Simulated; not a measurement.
# The cost of calculations on C6H9BrSn

C6H9BrSn has 17 atoms, and is taken here as neutral and with spin multiplicity 1. A run at the RPA@PBE/def2-TZVP level (338 basis functions) took 19 s, on one NVIDIA H100 GPU and 2 threads of an AMD EPYC 7R13 (Zen 3), building on an earlier run.

Neighbour distances: Sn–Br 2.54 Å, Sn–C 2.16 Å, C–C 1.34 Å, C–H 1.10 to 1.11 Å. Single points, computed with an electronic-structure code. Settings: no search from other starts; core potential; started from an earlier run.

| Method | Basis | Energy (hartree) | Correlation energy (hartree) | HOMO–LUMO gap (eV) | Wall time | Hardware | Notes |
| --- | --- | --- | --- | --- | --- | --- | --- |
| PBE-D4 | def2-SVP (187 functions) | −3021.28052 | – | 5.00 | 4.4 s | 2 threads, AMD EPYC 7R13 (Zen 3) |  |
| B97M-V | def2-TZVP (338 functions) | −3022.09834 | – | 5.44 | 15 s | 1 × NVIDIA H100 + 2 threads, AMD EPYC 7R13 (Zen 3) |  |
| r²SCAN-D4 | def2-TZVP (338 functions) | −3022.47847 | – | 5.35 | 15 s | 1 × NVIDIA H100 + 2 threads, AMD EPYC 7R13 (Zen 3) |  |
| CAM-B3LYP-D4 | def2-TZVP (338 functions) | −3022.53699 | – | 9.45 | 13 s | 1 × NVIDIA H100 + 2 threads, AMD EPYC 7R13 (Zen 3) |  |
| PBE0-D4 | def2-TZVP (338 functions) | −3021.98305 | – | 7.04 | 13 s | 1 × NVIDIA H100 + 2 threads, AMD EPYC 7R13 (Zen 3) |  |
| r²SCAN0-D4 | def2-TZVP (338 functions) | −3022.42254 | – | 7.29 | 14 s | 1 × NVIDIA H100 + 2 threads, AMD EPYC 7R13 (Zen 3) |  |
| MP2 | def2-TZVP (338 functions) | −3019.80776 | −1.54382 | – | 15 s | 1 × NVIDIA H100 + 2 threads, AMD EPYC 7R13 (Zen 3) | 19 frozen orbitals |
| RPA@PBE | def2-TZVP (338 functions) | −3020.58532 | −2.41481 | – | 19 s | 1 × NVIDIA H100 + 2 threads, AMD EPYC 7R13 (Zen 3) | 19 frozen orbitals |

No ratio to PBE-D4/def2-SVP is drawn for the higher levels, since the runs differ in hardware and settings. A busy host probably lengthened several of these runs.

The RPA@PBE/def2-TZVP run was launched with `dft run in.yaml --threads 2 --pin off --events-out ev --progress --plain --max-ram 32768MiB --backend cuda --devices 0, --max-vram 18GiB`.

Each time is the wall time of a single run on a host shared with other jobs, which makes it rough. Other jobs may have used the GPU too. The times of the program are those of a development build of December 2026. Results belong to these settings; their convergence is not shown here.
